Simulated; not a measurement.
# Timings for C4H9AlS: r²SCAN, CCSD(T) and more

C4H9AlS has 15 atoms, and is taken here as neutral and with spin multiplicity 1. A run at the CCSD(T)/def2-SVP level (137 basis functions) needed 23 s, on 2 threads of an Intel Xeon Platinum 8259CL (Cascade Lake). Every run below took under a minute.

Neighbour distances include: Al–S 2.53 Å, C–S 1.89 Å, Al–C 1.96 to 1.99 Å, C–C 1.34 to 1.49 Å. Single points, computed with an electronic-structure code. Each run used 2 threads of an Intel Xeon Platinum 8259CL (Cascade Lake).

| Method | Basis | Energy (hartree) | Correlation energy (hartree) | Wall time | Notes |
| --- | --- | --- | --- | --- | --- |
| MP2 | def2-TZVPP (334 functions) | −797.14951 | −0.94049 | 16 s | 14 frozen orbitals |
| CCSD(T) | def2-SVP (137 functions) | −796.67282 | −0.85822 | 23 s | 14 frozen orbitals |

No ratio is drawn from the two times, since the runs differ in settings.

Another geometry was used too. Neighbour distances include: Al–S 2.45 Å, C–S 1.89 Å, Al–C 2.00 to 2.02 Å, C–C 1.33 to 1.49 Å. Single point, run with an electronic-structure code. Settings: def2-SVP (137 functions); no search from other starts. r²SCAN-D4 took 3.3 s on 2 threads of an Intel Xeon Platinum 8259CL (Cascade Lake). Result: energy −797.96762 hartree, HOMO–LUMO gap 5.03 eV.

The CCSD(T)/def2-SVP run was launched with `dft run input.yaml --threads 2 --pin off --max-ram 5220MiB --events-out events.jsonl --progress --plain --runs-dir runs`.

Times are wall-clock times, each measured once on a host shared with other jobs, which makes it rough. The program was a development build of December 2026, and later builds may differ in speed. Unless noted, its times include a search for a lower state from other starts. Results belong to these settings; their convergence is not shown here.
